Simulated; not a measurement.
# What PBE and CCSDT(Q) cost for CH3Pt

CH3Pt has 5 atoms, and is taken here as neutral and with spin multiplicity 4, which need not be its ground state. A run at the CCSDT(Q)/def2-SVP level (61 basis functions) needed 2.0 min, on one NVIDIA H100 GPU and 2 threads of an AMD EPYC 7R13 (Zen 3). Every run below took under five minutes.

Neighbour distances: Pt–C 1.98 Å, C–H 1.09 Å. Single points, computed with an electronic-structure code. Settings: def2-SVP (61 functions); unrestricted; core potential.

| Method | Energy (hartree) | Correlation energy (hartree) | Dipole (D) | Wall time | Hardware | Notes |
| --- | --- | --- | --- | --- | --- | --- |
| BLYP | −159.02028 | – | – | 20 s | 1 thread, AMD EPYC 7R13 (Zen 3) |  |
| PBE | −159.04482 | – | – | 23 s | 1 thread, AMD EPYC 7R13 (Zen 3) |  |
| r²SCAN | −159.08839 | – | 1.98 | 38 s | 1 thread, AMD EPYC 7R13 (Zen 3) | also forces |
| HF | −157.89914 | – | – | 4.6 s | 1 thread, AMD EPYC 7R13 (Zen 3) |  |
| B3LYP | −159.10821 | – | – | 8.5 s | 1 thread, AMD EPYC 7R13 (Zen 3) |  |
| PBE0 | −159.00473 | – | 1.99 | 9.0 s | 1 thread, AMD EPYC 7R13 (Zen 3) | also forces |
| ωB97M-V | −158.93564 | – | 1.96 | 51 s | 1 thread, AMD EPYC 7R13 (Zen 3) | also forces |
| B2PLYP | −158.76292 | – | – | 14 s | 1 thread, AMD EPYC 7R13 (Zen 3) | 5 frozen orbitals |
| RPA@PBE | −158.43966 | −0.58284 | – | 20 s | 1 thread, AMD EPYC 7R13 (Zen 3) | 5 frozen orbitals |
| CCSDT(Q) | −158.27421 | −0.37506 | – | 2.0 min | 1 × NVIDIA H100 + 2 threads, AMD EPYC 7R13 (Zen 3) | 5 frozen orbitals |

No ratio to PBE is drawn for the higher levels, because of different hardware or settings or searches for a lower state.

The CCSDT(Q) run was launched with `dft run in.yaml --threads 2 --pin off --events-out ev --progress --plain --max-ram 24576MiB --backend cuda --devices 0, --max-vram 18GiB`.

Each time is the wall time of a single run on a shared host, where other jobs can slow it. Other jobs may have used the GPU too. The times of the program are those of a development build of December 2026. Unless noted, its times include a search for a lower state from other starts. Results belong to these settings; their convergence is not shown here.
